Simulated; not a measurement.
# How long does r²SCAN take for C2H5KSi?

C2H5KSi (SMILES [CH2][C][SiH3].[K]) has 9 atoms, and is taken here as neutral and with spin multiplicity 3, which need not be its ground state. A run at the r²SCAN-D4/def2-SVP level (95 basis functions) finished in 5.1 s, on 2 threads of an Arm Neoverse V1. Every run below took under ten seconds.

Neighbour distances: Si–C 1.83 Å, C–C 1.32 Å, Si–H 1.47 to 1.48 Å, C–H 1.08 to 1.09 Å. No bond of normal length joins C2H5Si and K, which come within 3.71 Å. Single points, run with an electronic-structure code. Settings: unrestricted. Each run used 2 threads of an Arm Neoverse V1.
- r²SCAN-D4 (def2-SVP, 95 functions; no search from other starts): 5.1 s; energy −968.17853 hartree
- HF (STO-3G, 37 functions): 0.24 s; energy −956.30291 hartree

No cost ratio is given, since the runs differ in settings. ⟨S²⟩ of the unrestricted determinant reaches 2.39, against 2.00 for a pure spin state.

The r²SCAN-D4/def2-SVP run was launched with `dft run input.yaml --threads 2 --pin off --max-ram 4350MiB --events-out events.jsonl --progress --plain --runs-dir runs`.

Each time is the wall time of a single run on a host shared with other jobs, which makes it rough. The times of the program are those of a development build of December 2026. Unless noted, its times include a search for a lower state from other starts. Results belong to these settings; their convergence is not shown here.
